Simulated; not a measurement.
What HF and r²SCAN cost for C6H11Al

C6H11Al (SMILES C[CH]1[AlH][CH]2CC1C2) has 18 atoms, and is taken here as neutral and with spin multiplicity 1. A run at the r²SCAN-D4/def2-SVP level (157 basis functions) finished in 3.6 s, on 2 threads of an Intel Xeon at 2.7 GHz. Every run below took under ten seconds.

Neighbour distances: Al–C 2.00 to 2.02 Å, C–C 1.53 to 1.56 Å, Al–H 1.54 Å, C–H 1.09 to 1.10 Å. Single points, run with an electronic-structure code. Each run used 2 threads of an Intel Xeon at 2.7 GHz.

Method     Basis                     Energy (hartree)  HOMO–LUMO gap (eV)  Wall time  Notes
r²SCAN-D4  def2-SVP (157 functions)  −477.20786        4.12                3.6 s      no search from other starts
HF         STO-3G (50 functions)     −469.85342        –                   0.58 s

No ratio is drawn from the two times, since the runs differ in settings.

The r²SCAN-D4/def2-SVP run was launched with:
    dft run input.yaml --threads 2 --pin off --max-ram 5220MiB --events-out events.jsonl --progress --plain --runs-dir runs

Each time is the wall time of a single run on a shared host, where other jobs can slow it. The program was a development build of December 2026, and later builds may differ in speed. Unless noted, its times include a search for a lower state from other starts. Results belong to these settings; their convergence is not shown here.
